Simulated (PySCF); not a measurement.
# C6H8N2 at 2 levels of theory: results, times and hardware

C6H8N2 (SMILES [H]N=C(C)n1cccc1) has 16 atoms, and is taken here as neutral and with spin multiplicity 1. An NMR calculation at the PBE0/cc-pVDZ level (152 basis functions) took 13 s in PySCF, on 1 thread of an Arm Neoverse V1.

Neighbour distances: C–N 1.26 to 1.40 Å, C–C 1.36 to 1.50 Å, N–H 1.01 Å, C–H 1.07 to 1.09 Å. NMR calculations, run with PySCF 2.14.0 (with in-house routines). Settings: density fitting. Hardware for each run: 1 thread of an Arm Neoverse V1.

| Method | Basis | Mean C shielding (ppm) | Mean H shielding (ppm) | HOMO–LUMO gap (eV) | Wall time | Notes |
| --- | --- | --- | --- | --- | --- | --- |
| KT2 | ANO-RCC-VDZP (152 functions) | 92.4 | 26.33 | 3.95 | 36 s | continuum solvent, benzene |
| PBE0 | cc-pVDZ (152 functions) | 94.8 | 26.45 | 6.01 | 13 s | also field gradients |

No ratio is drawn from the two times, since the runs differ in settings.

Times are wall-clock times, each measured once on a host shared with other jobs, which makes it rough. The results hold for the settings shown, and need not be converged.
